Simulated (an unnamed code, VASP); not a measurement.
Timings for Al4BiP3: PBE, HSE06 and more

The system is a crystal of composition Al4BiP3. A run at the HSE06 level (8 atoms, 4×4×4 k mesh) needed 37 s in the unnamed code, on one NVIDIA H100 GPU and 2 threads of an AMD EPYC 7R13 (Zen 3).

Cell: 8 atoms, space group P-43m, edges of 5.688 Å, angles of 90°, 23.00 Å³ per atom. Single points with forces, stress and bands on a path, run with the unnamed code. Settings: a 4×4×4 k mesh; no spin polarisation.

Method  Basis        Gap (eV)  Pressure (GPa)  Largest force (eV/Å)  Wall time  Hardware                                            Notes
PBE     PAW, 420 eV  0.21      1.4             0.085                 7.6 s      2 threads, AMD EPYC 7R13 (Zen 3)                    also fields on a grid
r²SCAN  PAW, 500 eV  0.49      0.0             0.000                 6.2 s      2 threads, AMD EPYC 7R13 (Zen 3)
HSE06   PAW, 420 eV  0.78      −0.2            0.021                 37 s       1 × NVIDIA H100 + 2 threads, AMD EPYC 7R13 (Zen 3)
PBE0    PAW, 420 eV  1.41      −0.4            0.023                 62 s       1 × NVIDIA H100 + 2 threads, AMD EPYC 7R13 (Zen 3)

No ratio to PBE is drawn for r²SCAN, HSE06 or PBE0, since the runs differ in hardware or settings. The gap is 0.57 eV wider with HSE06 than with PBE.

Starting cell: 8 atoms, space group P-43m, edges of 5.724 Å, angles of 90°, 23.44 Å³ per atom. Relaxation of cell and atoms, run with VASP 6.6.1. Settings: plane waves to 550 eV with PAW (Al, Bi_d, P); a 4×4×4 k mesh; no spin polarisation. r²SCAN result: relaxed volume 22.93 Å³/atom, gap 0.49 eV.

r²SCAN includes a first relaxation with PBE.

Each step of the r²SCAN (VASP) run was launched with:
    mpirun -np 1 vasp_std > vasp.out

Times are wall-clock times, each measured once on a host shared with other jobs, which makes it rough. Other jobs may have used the GPU too. The unnamed code was a development build of December 2026, and later builds may differ in speed. Gaps are read on the k mesh, which can miss the band edges. The results hold for the settings shown, and need not be converged.
